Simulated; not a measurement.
The cost of calculations on C4H11NO

C4H11NO (SMILES COC(C)(C)N) has 17 atoms, and is taken here as neutral and with spin multiplicity 3, which need not be its ground state. A run at the PBE0/def2-SVPD level (211 basis functions) needed 15 s, on 2 threads of an Arm Neoverse V2.

Neighbour distances include: C–O 1.40 to 1.45 Å, C–N 1.45 Å, C–C 1.53 Å, N–H 1.02 Å. Single point, computed with an electronic-structure code. Settings: def2-SVPD (211 functions); unrestricted. PBE0 took 15 s on 2 threads of an Arm Neoverse V2. Result: energy −288.25591 hartree.

Another geometry was used too. Neighbour distances include: C–O 1.40 to 1.44 Å, C–N 1.44 Å, C–C 1.53 Å, N–H 1.01 Å. Single point, computed with an electronic-structure code. Settings: def2-SVP (139 functions); unrestricted; no search from other starts. r²SCAN-D4 took 5.7 s on 2 threads of an Arm Neoverse V2. Result: energy −288.39092 hartree.

The PBE0/def2-SVPD run was launched with:
    dft run input.yaml --threads 2 --pin off --max-ram 5220MiB --events-out events.jsonl --progress --plain --runs-dir runs

Each time is the wall time of a single run on a host shared with other jobs, which makes it rough. The times of the program are those of a development build of December 2026. Unless noted, its times include a search for a lower state from other starts. The results hold for the settings shown, and need not be converged.
